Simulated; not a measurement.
# The cost of calculations on C2H7AlFN

C2H7AlFN (SMILES [CH3][Al]([NH2])[CH2]F) has 12 atoms, and is taken here as neutral and with spin multiplicity 1. A run at the CCSD(T)/def2-TZVPP level (264 basis functions) finished in 44 s, on 4 threads of an AMD EPYC 9R45 (Zen 5). Every run below took under a minute.

Neighbour distances include: Al–N 1.77 Å, Al–C 1.95 to 1.99 Å, C–F 1.41 Å, N–H 1.01 Å. Single points, run with an electronic-structure code. Hardware for each run: 4 threads of an AMD EPYC 9R45 (Zen 5).

| Method | Basis | Energy (hartree) | Correlation energy (hartree) | HOMO–LUMO gap (eV) | Dipole (D) | Wall time | Notes |
| --- | --- | --- | --- | --- | --- | --- | --- |
| BLYP-D4 | def2-TZVPP (264 functions) | −477.54352 | – | 5.37 | – | 0.70 s |  |
| revPBE-D4 | def2-TZVPP (264 functions) | −477.48502 | – | 5.41 | – | 0.70 s |  |
| B97M-V | def2-TZVPP (264 functions) | −477.49213 | – | 5.92 | – | 2.6 s |  |
| r²SCAN-D4 | def2-TZVPP (264 functions) | −477.44733 | – | 6.02 | 2.45 | 1.5 s | also forces |
| HSE06-D4 | def2-TZVPP (264 functions) | −477.20800 | – | 6.79 | – | 1.2 s |  |
| PBE0-D4 | def2-TZVPP (264 functions) | −477.22641 | – | 7.56 | – | 1.0 s |  |
| r²SCANh-D4 | def2-TZVPP (264 functions) | −477.43389 | – | 6.81 | – | 1.6 s |  |
| PBE-QIDH | def2-TZVPP (264 functions) | −477.10200 | – | – | – | 1.9 s | 9 frozen orbitals |
| MP2 | def2-QZVPP (508 functions) | −476.74037 | −0.96179 | – | – | 7.5 s | 9 frozen orbitals |
| RPA@PBE | def2-TZVPP (264 functions) | −477.16012 | −1.45402 | – | – | 2.4 s | 9 frozen orbitals |
| CCSD(T) | def2-TZVPP (264 functions) | −476.72621 | −0.96607 | – | – | 44 s | 9 frozen orbitals |

With matching settings and hardware, PBE-QIDH/def2-TZVPP took about 0.71 times as long as B97M-V/def2-TZVPP, RPA@PBE/def2-TZVPP about as long and CCSD(T)/def2-TZVPP about 17 times. A ratio under one can come from fewer iterations or a quieter host. No ratio to B97M-V/def2-TZVPP is drawn for MP2/def2-QZVPP, since the runs differ in settings.

The CCSD(T)/def2-TZVPP run was launched with `dft run in.yaml --threads 4 --pin off --events-out ev --progress --plain --max-ram 10444MiB`.

Each time is the wall time of a single run on a shared host, where other jobs can slow it. The program was a development build of December 2026, and later builds may differ in speed. Unless noted, its times include a search for a lower state from other starts. The results hold for the settings shown, and need not be converged.
